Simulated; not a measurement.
# C5H11CoP2 at 3 levels of theory: results, times and hardware

C5H11CoP2 has 19 atoms, and is taken here with a charge of −1 and with spin multiplicity 2. A run at the PBE0-D4/def2-SVP level (192 basis functions) took 16 s, on 4 threads of an Arm Neoverse V1.

Neighbour distances include: Co–P 2.09 Å, Co–C 2.04 to 2.10 Å, C–C 1.41 to 1.44 Å, P–H 1.43 Å. Single points, computed with an electronic-structure code. Settings: def2-SVP (192 functions); unrestricted; no search from other starts. Each run used 4 threads of an Arm Neoverse V1.

| Method | Energy (hartree) | Wall time | Notes |
| --- | --- | --- | --- |
| PBE-D4 | −2261.30989 | 8.5 s | started from an earlier run |
| r²SCAN-D4 | −2261.91884 | 20 s | started from an earlier run |
| PBE0-D4 | −2261.35128 | 16 s |  |

No ratio to PBE-D4 is drawn for r²SCAN-D4 or PBE0-D4, because of different settings or a start from an earlier run. The highest filled level lies above zero in at least one run, where the extra charge is then held only by the finite basis.

The PBE0-D4 run was launched with `dft run in.yaml --threads 4 --pin off --events-out ev --progress --plain --max-ram 4787MiB`.

Times are wall-clock times, each measured once on a host shared with other jobs, which makes it rough. The program was a development build of December 2026, and later builds may differ in speed. The results hold for the settings shown, and need not be converged.
